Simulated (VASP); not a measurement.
# The cost of calculations on Ca3AgPb

The system is a crystal of composition Ca3AgPb. A run at the HSE06 level (5 atoms, 2×2×2 k mesh) needed 4.8 min in VASP, with 1 MPI rank on an Intel Xeon Platinum 8559C (Emerald Rapids). Every run below took under five minutes.

Cell: 5 atoms, space group Pm-3m, edges of 4.943 Å, angles of 90°, 24.16 Å³ per atom. Single points, computed with VASP 6.6.1. Settings: no spin polarisation.

| Method | Basis | k mesh | Gap (eV) | Pressure (GPa) | Wall time | Hardware |
| --- | --- | --- | --- | --- | --- | --- |
| PBE | PAW (Ag, Ca_sv, Pb_d), 500 eV | 4×4×4 | none | 22.5 | 28 s | 1 MPI rank, Intel Xeon |
| HSE06 | PAW (Ag, Ca_sv, Pb_d), 400 eV | 2×2×2 | none | 23.6 | 4.8 min | 1 MPI rank, Intel Xeon Platinum 8559C (Emerald Rapids) |

No cost ratio is given, since the runs differ in hardware and settings. The time of HSE06 includes a first step with PBE, which took 7.2 s.

Each step of the HSE06 run was launched with `mpirun -np 1 vasp_std > vasp.out`.

Each time is the wall time of a single run on a host shared with other jobs, which makes it rough. The 2×2×2 mesh is coarse, and a denser one would cost more. Results belong to these settings; their convergence is not shown here.
